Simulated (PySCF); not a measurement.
What KT2 and B3LYP cost for GeSi3H10O2

GeSi3H10O2 (SMILES O[SiH]([GeH3])[SiH2]O[SiH3]) has 16 atoms, and is taken here as neutral and with spin multiplicity 1. An NMR calculation at the B3LYP/def2-SVPD level (236 basis functions) took 26 s in PySCF, on 1 thread of an AMD EPYC 9B45 (Zen 5). Every run below took under a minute.

Neighbour distances include: Ge–Si 2.34 Å, Si–Si 2.31 Å, Si–O 1.62 to 1.64 Å, Ge–H 1.50 to 1.51 Å. NMR calculations, run with PySCF 2.14.0 (with in-house routines). Settings: density fitting. Hardware for each run: 1 thread of an AMD EPYC 9B45 (Zen 5).

Method  Basis                      Mean H shielding (ppm)  HOMO–LUMO gap (eV)  Wall time  Notes
KT2     STO-3G (65 functions)      31.38                   5.79                7.2 s
B3LYP   def2-SVPD (236 functions)  27.58                   6.15                26 s       continuum solvent, dichloromethane; also field gradients
PBE0    pcSseg-1 (197 functions)   27.44                   6.50                26 s       also field gradients and fields on a grid

No ratio to KT2/STO-3G is drawn for B3LYP/def2-SVPD or PBE0/pcSseg-1, since the runs differ in settings.

Each time is the wall time of a single run on a host shared with other jobs, which makes it rough. Results belong to these settings; their convergence is not shown here.
